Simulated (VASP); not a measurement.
How long does HSE06 take for AcSe?

The system is a crystal of composition AcSe. A run at the HSE06 level (2 atoms, 6×6×6 k mesh) took 34 min in VASP, with 1 MPI rank on an Intel Xeon.

Cell: 2 atoms, space group Fm-3m, edges of 4.466 Å, angles of 60°, 31.48 Å³ per atom. Single points, run with VASP 6.6.1. Settings: no spin polarisation.

Method  Basis                 k mesh    Gap (eV)  Pressure (GPa)  Wall time  Hardware                      Notes
PBE     PAW (Ac, Se), 500 eV  6×6×6     none      0.1             18 s       1 MPI rank, AMD EPYC (Zen 5)
r²SCAN  PAW (Ac, Se), 800 eV  10×10×10  none      0.0             5.3 min    1 MPI rank, Intel Xeon
HSE06   PAW (Ac, Se), 400 eV  6×6×6     none      −0.9            34 min     1 MPI rank, Intel Xeon        also fields on a grid

No ratio to PBE is drawn for r²SCAN or HSE06, since the runs differ in hardware and settings. The times of r²SCAN and HSE06 include a first step with PBE, which took 74 s and 13 s.

Each step of the HSE06 run was launched with:
    mpirun -np 1 vasp_std > vasp.out

Each time is the wall time of a single run on a host shared with other jobs, which makes it rough. The results hold for the settings shown, and need not be converged.
